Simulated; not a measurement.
# The cost of calculations on C3H6O3

C3H6O3 (SMILES COCOC=O) has 12 atoms, and is taken here as neutral and with spin multiplicity 1. A run at the CCSD(T)/def2-TZVPP level (270 basis functions) took 2.5 min, on 4 threads of an Intel Xeon Platinum 8488C (Sapphire Rapids). Every run below took under five minutes.

Neighbour distances: C–O 1.20 to 1.44 Å, C–H 1.09 to 1.10 Å. Single points, computed with an electronic-structure code. Hardware for each run: 4 threads of an Intel Xeon Platinum 8488C (Sapphire Rapids).

| Method | Basis | Energy (hartree) | Correlation energy (hartree) | HOMO–LUMO gap (eV) | Dipole (D) | Wall time | Notes |
| --- | --- | --- | --- | --- | --- | --- | --- |
| PBE-D4 | def2-TZVPP (270 functions) | −343.35056 | – | 5.21 | 0.63 | 1.9 s | also forces |
| r²SCAN-D4 | def2-TZVPP (270 functions) | −343.55336 | – | 5.81 | 0.63 | 2.9 s | also forces |
| B3LYP-D4 | def2-TZVPP (270 functions) | −343.74902 | – | 7.44 | 0.57 | 3.4 s | also forces |
| PBE0-D4 | def2-TZVPP (270 functions) | −343.35570 | – | 7.99 | – | 2.1 s |  |
| ωB97X-V | def2-TZVPP (270 functions) | −343.62260 | – | 12.87 | – | 4.9 s |  |
| B2PLYP | def2-TZVPP (270 functions) | −343.48120 | – | – | – | 4.4 s | 6 frozen orbitals |
| MP2 | def2-QZVPP (522 functions) | −343.12018 | −1.28665 | – | – | 20 s | 6 frozen orbitals |
| CCSD(T) | def2-TZVPP (270 functions) | −343.09202 | −1.27425 | – | – | 2.5 min | 6 frozen orbitals |

At the same numerical settings on the same kind of machine, r²SCAN-D4/def2-TZVPP took about 1.5 times as long as PBE-D4/def2-TZVPP, and B3LYP-D4/def2-TZVPP about 1.8 times. No ratio to PBE-D4/def2-TZVPP is drawn for the other higher levels, since the runs differ in settings.

The CCSD(T)/def2-TZVPP run was launched with `dft run in.yaml --threads 4 --pin off --events-out ev --progress --plain --max-ram 10444MiB`.

Each time is the wall time of a single run on a shared host, where other jobs can slow it. The times of the program are those of a development build of December 2026. Unless noted, its times include a search for a lower state from other starts. Results belong to these settings; their convergence is not shown here.
